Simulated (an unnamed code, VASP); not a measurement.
# Timings for BeCdO2: PBE, G₀W₀@PBE and more

The system is a crystal of composition BeCdO2. A run at the G₀W₀@PBE level (4 atoms, 6×6×4 k mesh) finished in 16 min in VASP, with 1 MPI rank on an AMD EPYC (Zen 5).

Cell: 4 atoms, space group P-4m2, edges of 2.983, 2.983 and 4.816 Å, angles of 90°, 10.71 Å³ per atom. Single points, computed with VASP 6.6.1. Settings: no spin polarisation.

| Method | Basis | k mesh | Gap (eV) | Pressure (GPa) | Largest force (eV/Å) | Wall time | Hardware | Notes |
| --- | --- | --- | --- | --- | --- | --- | --- | --- |
| PBE | PAW (Be, Cd, O), 600 eV | 6×6×4 | 1.01 | 5.7 | 0.309 | 25 s | 1 MPI rank, AMD EPYC (Zen 5) | also forces, stress and fields on a grid |
| r²SCAN | PAW (Be, Cd, O), 660 eV | 6×6×4 | 1.43 | 1.5 | 0.130 | 1.8 min | 1 MPI rank, AMD EPYC (Zen 5) | also forces and stress |
| HSE06 | PAW (Be, Cd, O), 520 eV | 6×6×4 | 2.44 | 0.9 | 0.029 | 58 min | 1 MPI rank, Intel Xeon | also forces, stress and fields on a grid |
| PBE0 | PAW (Be, Cd, O), 520 eV | 6×6×4 | 3.17 | 0.9 | 0.040 | 27 min | 4 MPI ranks, Intel Xeon Platinum 8259CL (Cascade Lake) | also forces and stress |
| G₀W₀@PBE | PAW (Be_GW, Cd_GW, O_GW), 500 eV | 6×6×4 | 2.10 | – | – | 16 min | 1 MPI rank, AMD EPYC (Zen 5) | 69 bands; screening to 150 eV; PRECFOCK = Fast |
| G₀W₀@r²SCAN | PAW (Be_GW, Cd_GW, O_GW), 500 eV | 4×4×4 | 2.33 | – | – | 6.5 min | 1 MPI rank, Intel Xeon | 69 bands; screening to 150 eV; PRECFOCK = Fast |

No ratio to PBE is drawn for the higher levels, since the runs differ in hardware or settings. The 2.10 eV of G₀W₀@PBE is a quasiparticle gap; its starting point has 0.99 eV. The times of r²SCAN, HSE06 and PBE0 include a first step with PBE, which took 24 s, 12 s and 8.7 s. Of the 6.5 min for G₀W₀@r²SCAN, the GW step itself took 4.1 min.

Starting cell: 4 atoms, space group P-4m2, edges of 3.017, 3.017 and 4.852 Å, angles of 90°, 11.04 Å³ per atom. Relaxation of cell and atoms, run with the unnamed code. Settings: plane waves to 500 eV with PAW; an 8×8×6 k mesh; no spin polarisation; r²SCAN. Result: relaxed volume 10.71 Å³/atom, gap 1.41 eV.

Each step of the G₀W₀@PBE run was launched with `mpirun -np 1 vasp_std > vasp.out`.

Times are wall-clock times, each measured once on a shared host, where other jobs can slow it. The unnamed code was a development build of December 2026. Gaps are read on the k mesh, which can miss the band edges. The results hold for the settings shown, and need not be converged.
